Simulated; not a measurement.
# How long does RPA@PBE take for Zn2Se2?

Zn2Se2 has 4 atoms, and is taken here with a charge of −1 and with spin multiplicity 2. A run at the RPA@PBE/def2-TZVPD level (216 basis functions) took 6.0 s, on 4 threads of an Intel Xeon 6975P-C (Granite Rapids), building on an earlier run. Every run below took under ten seconds.

Neighbour distances: Zn–Se 2.40 Å, Zn–Zn 2.69 Å. Single points, run with an electronic-structure code. Settings: unrestricted; no search from other starts. Each run used 4 threads of an Intel Xeon 6975P-C (Granite Rapids).

| Method | Basis | Energy (hartree) | Correlation energy (hartree) | Wall time | Notes |
| --- | --- | --- | --- | --- | --- |
| PBE-D4 | def2-TZVPD (216 functions) | −8360.83741 | – | 3.3 s | started from an earlier run |
| r²SCAN-D4 | def2-TZVPD (216 functions) | −8362.03751 | – | 7.0 s | started from an earlier run |
| HF | STO-3G (72 functions) | −8262.10658 | – | 4.8 s |  |
| CAM-B3LYP-D4 | def2-TZVPD (216 functions) | −8362.54354 | – | 8.0 s | started from an earlier run |
| HSE06-D4 | def2-TZVPD (216 functions) | −8361.02554 | – | 8.5 s | started from an earlier run; also forces |
| PBE0-D4 | def2-TZVPD (216 functions) | −8361.02160 | – | 7.0 s | started from an earlier run |
| MP2 | def2-TZVPD (216 functions) | −8356.82741 | −1.37455 | 7.5 s | 36 frozen orbitals; started from an earlier run |
| RPA@PBE | def2-TZVPD (216 functions) | −8357.17638 | −1.84135 | 6.0 s | 36 frozen orbitals; started from an earlier run |

No ratio to PBE-D4/def2-TZVPD is drawn for the higher levels, because of different settings or a start from an earlier run. The highest filled level lies above zero in at least one run, where the extra charge is then held only by the finite basis. ⟨S²⟩ of the unrestricted determinant reaches 2.97, against 0.75 for a pure spin state.

The RPA@PBE/def2-TZVPD run was launched with `dft run in.yaml --threads 4 --pin off --events-out ev --progress --plain --max-ram 4787MiB`.

Each time is the wall time of a single run on a shared host, where other jobs can slow it. The program was a development build of December 2026, and later builds may differ in speed. The results hold for the settings shown, and need not be converged.
